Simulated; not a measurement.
# Timings for AlBNH6: HF and r²SCAN

AlBNH6 (SMILES [BH3-][AlH][NH2]) has 9 atoms, and is taken here with a charge of −1 and with spin multiplicity 1. A run at the r²SCAN-D4/def2-SVPD level (112 basis functions) needed 1.6 s, on 2 threads of an Arm Neoverse V2.

Neighbour distances include: Al–N 1.85 Å, Al–B 2.06 Å, Al–H 1.71 Å, N–H 1.02 Å. Single points, run with an electronic-structure code. Each run used 2 threads of an Arm Neoverse V2.
- r²SCAN-D4 (def2-SVPD, 112 functions; no search from other starts): 1.6 s; energy −325.45489 hartree
- HF (STO-3G, 25 functions): 0.08 s; energy −320.47236 hartree

No cost ratio is given, since the runs differ in settings.

The r²SCAN-D4/def2-SVPD run was launched with `dft run input.yaml --threads 2 --pin off --max-ram 4350MiB --events-out events.jsonl --progress --plain --runs-dir runs`.

Times are wall-clock times, each measured once on a shared host, where other jobs can slow it. The times of the program are those of a development build of December 2026. Unless noted, its times include a search for a lower state from other starts. The results hold for the settings shown, and need not be converged.
